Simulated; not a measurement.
# CBCl3S2: results and run times by method

CBCl3S2 (SMILES ClB(Cl)Cl.S=C=S) has 7 atoms, and is taken here as neutral and with spin multiplicity 1. A run at the CCSD(T)/def2-TZVPPD level (329 basis functions) needed 6.0 s, on one NVIDIA H100 GPU and 2 threads of an AMD EPYC 7R13 (Zen 3).

Neighbour distances: B–Cl 1.74 Å, C–S 1.55 Å. No bond of normal length joins BCl3 and CS2, which come within 3.59 Å. Single points, computed with an electronic-structure code.

| Method | Basis | Energy (hartree) | Correlation energy (hartree) | HOMO–LUMO gap (eV) | Wall time | Hardware | Notes |
| --- | --- | --- | --- | --- | --- | --- | --- |
| BLYP-D4 | def2-TZVPPD (329 functions) | −2240.16091 | – | – | 3.6 s | 1 × NVIDIA H100 + 2 threads, AMD EPYC 7R13 (Zen 3) |  |
| PBE-D4 | def2-TZVPPD (329 functions) | −2239.19067 | – | – | 3.7 s | 1 × NVIDIA H100 + 2 threads, AMD EPYC 7R13 (Zen 3) |  |
| B97M-V | def2-TZVPPD (329 functions) | −2239.61953 | – | – | 3.6 s | 1 × NVIDIA H100 + 2 threads, AMD EPYC 7R13 (Zen 3) |  |
| r²SCAN-D4 | def2-TZVPPD (329 functions) | −2239.98582 | – | – | 6.0 s | 1 × NVIDIA H100 + 2 threads, AMD EPYC 7R13 (Zen 3) |  |
| HF | STO-3G (55 functions) | −2211.95058 | – | – | 0.41 s | 2 threads, AMD EPYC 7R13 (Zen 3) |  |
| B3LYP-D4 | def2-TZVPPD (329 functions) | −2240.25288 | – | – | 3.2 s | 1 × NVIDIA H100 + 2 threads, AMD EPYC 7R13 (Zen 3) |  |
| PBE0-D4 | def2-TZVPPD (329 functions) | −2239.35519 | – | 5.78 | 3.9 s | 1 × NVIDIA H100 + 2 threads, AMD EPYC 7R13 (Zen 3) |  |
| ωB97M-V | def2-TZVPPD (329 functions) | −2240.03350 | – | – | 6.5 s | 1 × NVIDIA H100 + 2 threads, AMD EPYC 7R13 (Zen 3) |  |
| B2PLYP | def2-TZVPPD (329 functions) | −2239.46844 | – | – | 4.0 s | 1 × NVIDIA H100 + 2 threads, AMD EPYC 7R13 (Zen 3) | 27 frozen orbitals |
| MP2 | def2-QZVPPD (521 functions) | −2237.63886 | −1.26872 | – | 3.4 s | 1 × NVIDIA H100 + 2 threads, AMD EPYC 7R13 (Zen 3) | 27 frozen orbitals |
| CCSD(T) | def2-TZVPPD (329 functions) | −2237.60396 | −1.29414 | – | 6.0 s | 1 × NVIDIA H100 + 2 threads, AMD EPYC 7R13 (Zen 3) | 27 frozen orbitals |

No ratio to PBE-D4/def2-TZVPPD is drawn for the higher levels, because of different settings or a GPU on a shared host.

The CCSD(T)/def2-TZVPPD run was launched with `dft run in.yaml --threads 2 --pin off --events-out ev --progress --plain --max-ram 22528MiB --backend cuda --devices 0, --max-vram 18GiB`.

Each time is the wall time of a single run on a host shared with other jobs, which makes it rough. Other jobs may have used the GPU too. The times of the program are those of a development build of December 2026. Unless noted, its times include a search for a lower state from other starts. Results belong to these settings; their convergence is not shown here.
